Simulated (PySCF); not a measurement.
# The cost of calculations on C7H8O2

C7H8O2 (SMILES C#CC=CCCOC=O) has 17 atoms, and is taken here as neutral and with spin multiplicity 1. An NMR calculation at the PBE0/pcSseg-1 level (193 basis functions) took 29 s in PySCF, on 1 thread of an Arm Neoverse V1. Every run below took under a minute.

Neighbour distances: C–O 1.20 to 1.43 Å, C–C 1.20 to 1.53 Å, C–H 1.05 to 1.10 Å. NMR calculations with field gradients, run with PySCF 2.14.0 (with in-house routines). Settings: pcSseg-1 (193 functions); density fitting. Hardware for each run: 1 thread of an Arm Neoverse V1.
- BLYP (also a triplet excitation): 44 s; mean C shielding 76.3 ppm, mean H shielding 27.14 ppm, HOMO–LUMO gap 4.15 eV
- PBE0: 29 s; mean C shielding 84.5 ppm, mean H shielding 27.04 ppm, HOMO–LUMO gap 6.15 eV

No ratio is drawn from the two times, since the runs differ in settings.

Times are wall-clock times, each measured once on a shared host, where other jobs can slow it. The results hold for the settings shown, and need not be converged.
